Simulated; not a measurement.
# The cost of calculations on C4H6O2

C4H6O2 (SMILES C=C(C=O)OC) has 12 atoms, and is taken here as neutral and with spin multiplicity 1. A run at the CCSD(T)/def2-SVP level (114 basis functions) took 8.4 s, on 2 threads of an AMD EPYC 9R45 (Zen 5). Every run below took under ten seconds.

Neighbour distances: C–O 1.22 to 1.42 Å, C–C 1.36 to 1.50 Å, C–H 1.10 to 1.13 Å. Single points, run with an electronic-structure code. Each run used 2 threads of an AMD EPYC 9R45 (Zen 5).

| Method | Basis | Energy (hartree) | Correlation energy (hartree) | Wall time | Notes |
| --- | --- | --- | --- | --- | --- |
| MP2 | def2-TZVPP (270 functions) | −305.87795 | −1.11571 | 4.8 s | 6 frozen orbitals |
| CCSD(T) | def2-SVP (114 functions) | −305.38516 | −0.97693 | 8.4 s | 6 frozen orbitals |

No cost ratio is given, since the runs differ in settings.

Another geometry was used too. Neighbour distances: C–O 1.20 to 1.41 Å, C–C 1.34 to 1.48 Å, C–H 1.07 to 1.11 Å. Single point, run with an electronic-structure code. Settings: def2-SVP (114 functions); no search from other starts. r²SCAN-D4 took 0.94 s on 2 threads of an AMD EPYC 9R45 (Zen 5). Result: energy −306.03191 hartree, HOMO–LUMO gap 3.43 eV.

The CCSD(T)/def2-SVP run was launched with `dft run input.yaml --threads 2 --pin off --max-ram 5220MiB --events-out events.jsonl --progress --plain --runs-dir runs`.

Each time is the wall time of a single run on a host shared with other jobs, which makes it rough. The program was a development build of December 2026, and later builds may differ in speed. Unless noted, its times include a search for a lower state from other starts. The results hold for the settings shown, and need not be converged.
